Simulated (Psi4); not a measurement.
# The cost of calculations on CH4BI

CH4BI (SMILES CBI) has 7 atoms, and is taken here as neutral and with spin multiplicity 3, which need not be its ground state. A run at the B3LYP/def2-SVPD level (107 basis functions) took 58 s in Psi4, on 1 thread of an AMD EPYC 7R43 (Zen 3). Every run below took under five minutes.

Neighbour distances: B–I 2.12 Å, B–C 1.55 Å, C–H 1.09 to 1.10 Å, B–H 1.19 Å. Single points, computed with Psi4 1.11. Settings: def2-SVPD (107 functions); unrestricted; core potential.

| Method | Energy (hartree) | Dipole (D) | Wall time | Hardware | Notes |
| --- | --- | --- | --- | --- | --- |
| SVWN5 | −361.79944 | 1.17 | 24 s | 1 thread, Intel Xeon 6975P-C (Granite Rapids) | also forces |
| revPBE | −362.91519 | 1.47 | 33 s | 1 thread, Intel Xeon 6975P-C (Granite Rapids) | also forces |
| TPSS | −362.79828 | 1.48 | 76 s | 1 thread, Intel Xeon 6975P-C (Granite Rapids) | also forces |
| r²SCAN | −362.96033 | 1.59 | 2.2 min | 1 thread, AMD EPYC 7R43 (Zen 3) |  |
| B3LYP | −362.98542 | 1.84 | 58 s | 1 thread, AMD EPYC 7R43 (Zen 3) | also forces |
| PBE0 | −362.81204 | 1.95 | 50 s | 1 thread, AMD EPYC 7R43 (Zen 3) |  |

At the same numerical settings on the same kind of machine, TPSS took about 3.2 times as long as SVWN5. No ratio to SVWN5 is drawn for r²SCAN, B3LYP or PBE0, since the runs differ in hardware and settings.

The B3LYP run was launched with `python run.py`.

Each time is the wall time of a single run on a host shared with other jobs, which makes it rough. The results hold for the settings shown, and need not be converged.
